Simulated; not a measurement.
# Timings for C5H7NS2: r²SCAN, CCSD(T) and more

C5H7NS2 (SMILES SCCc1cncs1) has 15 atoms, and is taken here as neutral and with spin multiplicity 1. A run at the CCSD(T)/def2-SVP level (155 basis functions) took 44 s, on 4 threads of an Arm Neoverse V1.

Neighbour distances include: C–S 1.74 to 1.83 Å, C–N 1.30 to 1.37 Å, C–C 1.37 to 1.54 Å, S–H 1.35 Å. Single points, computed with an electronic-structure code. Each one ran with 4 threads of an Arm Neoverse V1.
- MP2 (def2-TZVPP, 368 functions; 16 frozen orbitals): 14 s; energy −1044.39228 hartree, correlation energy −1.37200 hartree
- CCSD(T) (def2-SVP, 155 functions; 16 frozen orbitals): 44 s; energy −1043.67761 hartree, correlation energy −1.21209 hartree

No ratio is drawn from the two times, since the runs differ in settings.

Another geometry was used too. Neighbour distances include: C–S 1.74 to 1.83 Å, C–N 1.28 to 1.35 Å, C–C 1.36 to 1.53 Å, S–H 1.33 Å. Single point, run with an electronic-structure code. Settings: def2-SVP (155 functions); no search from other starts. r²SCAN-D4 took 2.5 s on 4 threads of an Arm Neoverse V1. Result: energy −1045.24498 hartree.

The CCSD(T)/def2-SVP run was launched with `dft run input.yaml --threads 4 --pin off --max-ram 7830MiB --events-out events.jsonl --progress --plain --runs-dir runs`.

Each time is the wall time of a single run on a shared host, where other jobs can slow it. The program was a development build of December 2026, and later builds may differ in speed. Unless noted, its times include a search for a lower state from other starts. Results belong to these settings; their convergence is not shown here.
